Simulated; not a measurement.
The cost of calculations on CH6BFMgSi

CH6BFMgSi has 11 atoms, and is taken here as neutral and with spin multiplicity 1. A run at the r²SCAN-D4/def2-SVP level (108 basis functions) took 2.0 s, on 2 threads of an Arm Neoverse V1.

Neighbour distances include: Mg–Si 2.56 Å, Mg–F 1.71 Å, B–Si 1.89 Å, Mg–B 2.31 Å. Single points, run with an electronic-structure code. Each run used 2 threads of an Arm Neoverse V1.

Method     Basis                     Energy (hartree)  Wall time  Notes
r²SCAN-D4  def2-SVP (108 functions)  −655.59206        2.0 s      no search from other starts
HF         STO-3G (39 functions)     −646.02759        0.18 s

No cost ratio is given, since the runs differ in settings.

The r²SCAN-D4/def2-SVP run was launched with:
    dft run input.yaml --threads 2 --pin off --max-ram 4350MiB --events-out events.jsonl --progress --plain --runs-dir runs

Times are wall-clock times, each measured once on a host shared with other jobs, which makes it rough. The times of the program are those of a development build of December 2026. Unless noted, its times include a search for a lower state from other starts. Results belong to these settings; their convergence is not shown here.
